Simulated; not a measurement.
The cost of calculations on CH3LiSi3

CH3LiSi3 has 8 atoms, and is taken here as neutral and with spin multiplicity 1. A run at the CCSD(T)/def2-SVP level (92 basis functions) needed 6.3 s, on 1 thread of an Arm Neoverse V2. Every run below took under a minute.

Neighbour distances include: Si–Si 2.32 to 2.42 Å, Si–C 1.82 to 2.23 Å, Li–Si 2.44 to 2.50 Å, Si–H 1.49 Å. Single points, run with an electronic-structure code. Each run used 1 thread of an Arm Neoverse V2.

Method   Basis                       Energy (hartree)  Correlation energy (hartree)  HOMO–LUMO gap (eV)  Dipole (D)  Wall time  Notes
PBE0     def2-TZVPD (210 functions)  −915.45979        –                             3.07                5.43        13 s       also forces
MP2      def2-TZVPP (218 functions)  −914.36913        −0.55875                      –                   –           8.7 s      16 frozen orbitals
CCSD(T)  def2-SVP (92 functions)     −913.95062        −0.49290                      –                   –           6.3 s      16 frozen orbitals

No ratio to PBE0/def2-TZVPD is drawn for MP2/def2-TZVPP or CCSD(T)/def2-SVP, since the runs differ in settings.

The CCSD(T)/def2-SVP run was launched with:
    dft run input.yaml --threads 1 --pin off --max-ram 2610MiB --events-out events.jsonl --progress --plain --runs-dir runs

Each time is the wall time of a single run on a shared host, where other jobs can slow it. The times of the program are those of a development build of December 2026. Unless noted, its times include a search for a lower state from other starts. The results hold for the settings shown, and need not be converged.
